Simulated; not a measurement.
Timings for BPH6: r²SCAN and B3LYP

BPH6 has 8 atoms, and is taken here as neutral and with spin multiplicity 1. A geometry optimisation at the B3LYP-D4/def2-SVP level (62 basis functions) took 13 s, on 1 thread of an Arm Neoverse V1.

Neighbour distances at the start: B–P 1.90 Å, P–H 1.42 Å, B–H 1.20 to 1.21 Å, H–H 0.72 Å. No bond of normal length joins BPH4 and H2, which come within 2.20 Å. Geometry optimisation, run with an electronic-structure code. Settings: def2-SVP (62 functions). B3LYP-D4 took 13 s on 1 thread of an Arm Neoverse V1. Result: energy −369.65363 hartree, dipole 0.74 D.

Neighbour distances at the start: B–P 1.90 Å, P–H 1.42 Å, B–H 1.20 Å, H–H 0.72 Å. No bond of normal length joins BPH4 and H2, which come within 2.18 Å. Geometry optimisation, computed with an electronic-structure code. Settings: def2-SVP (62 functions). r²SCAN-D4 took 11 s on 2 threads of an Intel Xeon Platinum 8259CL (Cascade Lake). Result: energy −369.56625 hartree, dipole 0.92 D.

The B3LYP-D4 run was launched with:
    dft run input.yaml --threads 1 --pin off --max-ram 2048MiB --backend cpu --events-out ev --progress --plain --runs-dir out

Each time is the wall time of a single run on a shared host, where other jobs can slow it. The times of the program are those of a development build of December 2026. Unless noted, its times include a search for a lower state from other starts. The results hold for the settings shown, and need not be converged.
